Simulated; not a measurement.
# Timings for C9H6N2: r²SCAN, CCSD(T) and more

C9H6N2 (SMILES N#Cc1ccn2cccc2c1) has 17 atoms, and is taken here as neutral and with spin multiplicity 1. A run at the CCSD(T)/def2-SVP level (184 basis functions) needed 67 s, on 8 threads of an AMD EPYC 7R43 (Zen 3). Every run below took under five minutes.

Neighbour distances: C–N 1.16 to 1.41 Å, C–C 1.36 to 1.43 Å, C–H 1.09 Å. Single points, run with an electronic-structure code.

| Method | Basis | Energy (hartree) | Correlation energy (hartree) | Wall time | Hardware | Notes |
| --- | --- | --- | --- | --- | --- | --- |
| PBE0-D4 | def2-TZVP (377 functions) | −455.68944 | – | 2.4 s | 8 threads, Intel Xeon 6975P-C (Granite Rapids) |  |
| MP2 | def2-TZVPP (425 functions) | −455.12554 | −1.78931 | 7.8 s | 8 threads, AMD EPYC 7R43 (Zen 3) | 11 frozen orbitals; no search from other starts |
| CCSD(T) | def2-SVP (184 functions) | −454.42225 | −1.58539 | 67 s | 8 threads, AMD EPYC 7R43 (Zen 3) | 11 frozen orbitals; no search from other starts |

No ratio to PBE0-D4/def2-TZVP is drawn for MP2/def2-TZVPP or CCSD(T)/def2-SVP, since the runs differ in hardware and settings.

Another geometry was used too. Neighbour distances: C–N 1.15 to 1.40 Å, C–C 1.35 to 1.43 Å, C–H 1.07 to 1.08 Å. Single point, computed with an electronic-structure code. Settings: def2-SVP (184 functions); no search from other starts. r²SCAN-D4 took 0.90 s on 8 threads of an Intel Xeon 6975P-C (Granite Rapids). Result: energy −455.45678 hartree, HOMO–LUMO gap 3.01 eV.

The CCSD(T)/def2-SVP run was launched with `dft run input.yaml --threads 8 --pin off --max-ram 27840MiB --events-out events.jsonl --progress --plain --runs-dir runs`.

Times are wall-clock times, each measured once on a host shared with other jobs, which makes it rough. The times of the program are those of a development build of December 2026. Unless noted, its times include a search for a lower state from other starts. The results hold for the settings shown, and need not be converged.
